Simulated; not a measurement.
The cost of calculations on B18N17H

The system is a supercell of composition B18N17H with a charge of −1 per cell. A run at the HSE06 level (36 atoms, 1×1×1 shifted k mesh) needed 28 s, on 8 threads of an Arm Neoverse V1, building on an earlier run. Every run below took under a minute.

Cell: 36 atoms, edges of 7.465, 7.465 and 6.495 Å, angles of 90°, 90° and 120°, 8.71 Å³ per atom. Single points with forces, run with an electronic-structure code. Settings: a 1×1×1 shifted k mesh; spin-polarised; total moment held. Each one ran with 8 threads of an Arm Neoverse V1.

Method  Basis                         Gap (eV)  Largest force (eV/Å)  Net moment (μB)  Wall time  Notes
PBE     PAW (an earlier set), 550 eV  0.64      0.025                 1.00             4.2 s
r²SCAN  PAW (an earlier set), 500 eV  1.02      0.255                 1.00             7.6 s
HSE06   PAW (an earlier set), 420 eV  1.47      0.222                 1.00             28 s       started from an earlier run; also populations, field gradients and analysis of states

No ratio to PBE is drawn for r²SCAN or HSE06, since the runs differ in settings. At one k point in this cell, the results of HSE06 may be off.

The HSE06 run was launched with:
    dft run input.yaml --threads 8 --pin off --max-ram 18841MiB --backend cpu --events-out ev --progress --plain --runs-dir out

Each time is the wall time of a single run on a host shared with other jobs, which makes it rough. The program was a development build of December 2026, and later builds may differ in speed. With spin, its times can include a search for a lower state. Gaps lie between the cell's highest filled and lowest empty level on the k mesh. The 1×1×1 mesh is coarse, and a denser one would cost more. Results belong to these settings; their convergence is not shown here.
